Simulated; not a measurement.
Timings for C3H7BO2: BLYP, CCSD(T) and more

C3H7BO2 (SMILES OB1CCC1O) has 13 atoms, and is taken here as neutral and with spin multiplicity 1. A run at the CCSD(T)/def2-TZVPP level (284 basis functions) finished in 5.0 min, on 4 threads of an Arm Neoverse V2. Every run below took under ten minutes.

Neighbour distances include: C–O 1.40 Å, B–O 1.35 Å, C–C 1.56 to 1.57 Å, B–C 1.57 to 1.58 Å. Single points, run with an electronic-structure code. Hardware for each run: 4 threads of an Arm Neoverse V2.

Method     Basis                       Energy (hartree)  Correlation energy (hartree)  HOMO–LUMO gap (eV)  Dipole (D)  Wall time  Notes
BLYP-D4    def2-TZVPP (284 functions)  −293.88619        –                             5.02                –           2.3 s
revPBE-D4  def2-TZVPP (284 functions)  −293.90773        –                             5.04                –           2.3 s
B97M-V     def2-TZVPP (284 functions)  −293.93962        –                             5.77                –           9.5 s
r²SCAN-D4  def2-TZVPP (284 functions)  −293.80849        –                             5.67                2.78        5.5 s      also forces
HSE06-D4   def2-TZVPP (284 functions)  −293.62488        –                             6.71                –           3.2 s
LC-ωPBE    def2-TZVPP (284 functions)  −293.78978        –                             12.58               –           2.8 s
PBE0-D4    def2-TZVPP (284 functions)  −293.64103        –                             7.50                –           3.1 s
PBE-QIDH   def2-TZVPP (284 functions)  −293.59155        –                             –                   –           6.5 s      6 frozen orbitals
MP2        def2-QZVPP (552 functions)  −293.39710        −1.15818                      –                   –           30 s       6 frozen orbitals
RPA@PBE    def2-TZVPP (284 functions)  −293.88751        −1.72228                      –                   –           6.5 s      6 frozen orbitals
CCSD(T)    def2-TZVPP (284 functions)  −293.38592        −1.16049                      –                   –           5.0 min    6 frozen orbitals

At the same numerical settings on the same kind of machine, PBE-QIDH/def2-TZVPP took about 2.9 times as long as BLYP-D4/def2-TZVPP, RPA@PBE/def2-TZVPP about 2.9 times and CCSD(T)/def2-TZVPP about 130 times. No ratio to BLYP-D4/def2-TZVPP is drawn for r²SCAN-D4/def2-TZVPP or MP2/def2-QZVPP, since the runs differ in settings.

The CCSD(T)/def2-TZVPP run was launched with:
    dft run in.yaml --threads 4 --pin off --events-out ev --progress --plain --max-ram 10444MiB

Each time is the wall time of a single run on a shared host, where other jobs can slow it. The times of the program are those of a development build of December 2026. Unless noted, its times include a search for a lower state from other starts. The results hold for the settings shown, and need not be converged.
